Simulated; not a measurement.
How long does HSE06 take for Si15C15N?

The system is a supercell of composition Si15C15N with a charge of −2 per cell. A run at the HSE06 level (31 atoms, 1×1×1 shifted k mesh) needed 34 s, on 8 threads of an Arm Neoverse V1, building on an earlier run. Every run below took under a minute.

Cell: 31 atoms, edges of 6.188, 6.188 and 10.129 Å, angles of 90°, 90° and 120°, 10.83 Å³ per atom. Single points with forces, computed with an electronic-structure code. Settings: a 1×1×1 shifted k mesh; spin-polarised; total moment held. Each one ran with 8 threads of an Arm Neoverse V1.

Method  Basis                         Gap (eV)  Largest force (eV/Å)  Net moment (μB)  Wall time  Notes
PBE     PAW (an earlier set), 550 eV  0.68      0.010                 1.00             5.0 s
r²SCAN  PAW (an earlier set), 500 eV  1.01      0.297                 1.00             8.1 s
HSE06   PAW (an earlier set), 420 eV  1.68      0.315                 1.00             34 s       started from an earlier run; also populations, field gradients and analysis of states

No ratio to PBE is drawn for r²SCAN or HSE06, since the runs differ in settings. At one k point in this cell, the results of HSE06 may be off.

The HSE06 run was launched with:
    dft run input.yaml --threads 8 --pin off --max-ram 18841MiB --backend cpu --events-out ev --progress --plain --runs-dir out

Each time is the wall time of a single run on a shared host, where other jobs can slow it. The times of the program are those of a development build of December 2026. With spin, its times can include a search for a lower state. Gaps lie between the cell's highest filled and lowest empty level on the k mesh. The 1×1×1 mesh is coarse, and a denser one would cost more. Results belong to these settings; their convergence is not shown here.
